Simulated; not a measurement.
# Al4Sb4: results and run times by method

Al4Sb4 has 8 atoms, and is taken here as neutral and with spin multiplicity 1. A run at the CCSD(T)/def2-SVP level (176 basis functions) took 2.9 min, on 4 threads of an Arm Neoverse V1, building on an earlier run. Every run below took under five minutes.

Neighbour distances: Sb–Sb 2.93 to 2.96 Å, Al–Sb 2.57 to 2.94 Å, Al–Al 2.59 to 2.97 Å. Single points, run with an electronic-structure code. Settings: no search from other starts. Hardware for each run: 4 threads of an Arm Neoverse V1.
- PBE-D4 (def2-SVP, 176 functions; core potential; started from an earlier run): 4.8 s; energy −1930.10445 hartree, HOMO–LUMO gap 0.68 eV
- r²SCAN-D4 (def2-TZVP, 348 functions; core potential; started from an earlier run): 28 s; energy −1931.25554 hartree, HOMO–LUMO gap 0.75 eV
- HF (STO-3G, 144 functions): 9.0 s; energy −25961.61045 hartree, HOMO–LUMO gap 5.00 eV
- PBE0-D4 (def2-SVP, 176 functions; core potential; started from an earlier run): 10 s; energy −1930.21636 hartree, HOMO–LUMO gap 1.69 eV
- RPA@PBE (def2-SVP, 176 functions; 36 frozen orbitals; core potential; started from an earlier run): 13 s; energy −1925.55576 hartree, correlation energy −1.15728 hartree
- CCSD(T) (def2-SVP, 176 functions; 36 frozen orbitals; core potential; started from an earlier run): 2.9 min; energy −1925.28972 hartree, correlation energy −0.81326 hartree

No ratio to PBE-D4/def2-SVP is drawn for the higher levels, because of different settings or a start from an earlier run.

The CCSD(T)/def2-SVP run was launched with `dft run in.yaml --threads 4 --pin off --events-out ev --progress --plain --max-ram 4787MiB`.

Times are wall-clock times, each measured once on a host shared with other jobs, which makes it rough. The program was a development build of December 2026, and later builds may differ in speed. The results hold for the settings shown, and need not be converged.
